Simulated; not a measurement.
# TiAsS3 at 2 levels of theory: results, times and hardware

The system is a crystal of composition TiAsS3. A run at the r²SCAN level (10 atoms, 6×6×4 k mesh) finished in 1.8 min, on 1 thread of an AMD EPYC 7R43 (Zen 3). Every run below took under five minutes.

Cell: 10 atoms, space group C2/m, edges of 6.341, 6.341 and 7.125 Å, angles of 102.7°, 102.7° and 111.4°, 24.53 Å³ per atom. Single points with forces and stress, run with an electronic-structure code. Settings: no spin polarisation. Each one ran with 1 thread of an AMD EPYC 7R43 (Zen 3).
- PBE (plane waves to 420 eV with PAW; 4×4×2 mesh): 14 s; gap 0.63 eV, pressure 0.0 GPa, largest force 0.007 eV/Å
- r²SCAN (plane waves to 500 eV with PAW; 6×6×4 mesh): 1.8 min; gap 0.80 eV, pressure −1.2 GPa, largest force 0.357 eV/Å

No cost ratio is given, since the runs differ in settings.

The r²SCAN run was launched with `dft run input.yaml --threads 1 --pin off --max-ram 2560MiB --backend cpu --events-out ev --progress --plain --runs-dir out`.

Times are wall-clock times, each measured once on a host shared with other jobs, which makes it rough. The times of the program are those of a development build of December 2026. Gaps are read on the k mesh, which can miss the band edges. The results hold for the settings shown, and need not be converged.
